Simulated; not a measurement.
# C7H21N4Nb at 4 levels of theory: results, times and hardware

C7H21N4Nb has 33 atoms, and is taken here as neutral and with spin multiplicity 3, which need not be its ground state. A run at the PBE-QIDH/def2-SVP level (290 basis functions) finished in 18 s, on one NVIDIA H100 GPU and 2 threads of an AMD EPYC 7R13 (Zen 3).

Neighbour distances: Nb–N 1.77 to 2.02 Å, C–N 1.42 to 1.45 Å, C–H 1.11 to 1.12 Å. Single points, computed with an electronic-structure code. Settings: unrestricted; no search from other starts; core potential. Each one ran with one NVIDIA H100 GPU and 2 threads of an AMD EPYC 7R13 (Zen 3).

| Method | Basis | Energy (hartree) | Wall time | Notes |
| --- | --- | --- | --- | --- |
| PBE-D4 | def2-TZVP (507 functions) | −554.92398 | 6.5 s | density fitting; started from an earlier run |
| r²SCAN-D4 | def2-TZVP (507 functions) | −555.26042 | 10 s | density fitting; started from an earlier run |
| PBE0-D4 | def2-TZVP (507 functions) | −554.91673 | 7.0 s | density fitting |
| PBE-QIDH | def2-SVP (290 functions) | −554.01002 | 18 s | 11 frozen orbitals; also forces |

No ratio to PBE-D4/def2-TZVP is drawn for r²SCAN-D4/def2-TZVP, PBE0-D4/def2-TZVP or PBE-QIDH/def2-SVP, because of different settings or a start from an earlier run.

The PBE-QIDH/def2-SVP run was launched with `dft run in.yaml --threads 2 --pin off --events-out ev --progress --plain --max-ram 22528MiB --backend cuda --devices 0, --max-vram 18GiB`.

Times are wall-clock times, each measured once on a shared host, where other jobs can slow it. Other jobs may have used the GPU too. The program was a development build of December 2026, and later builds may differ in speed. Results belong to these settings; their convergence is not shown here.
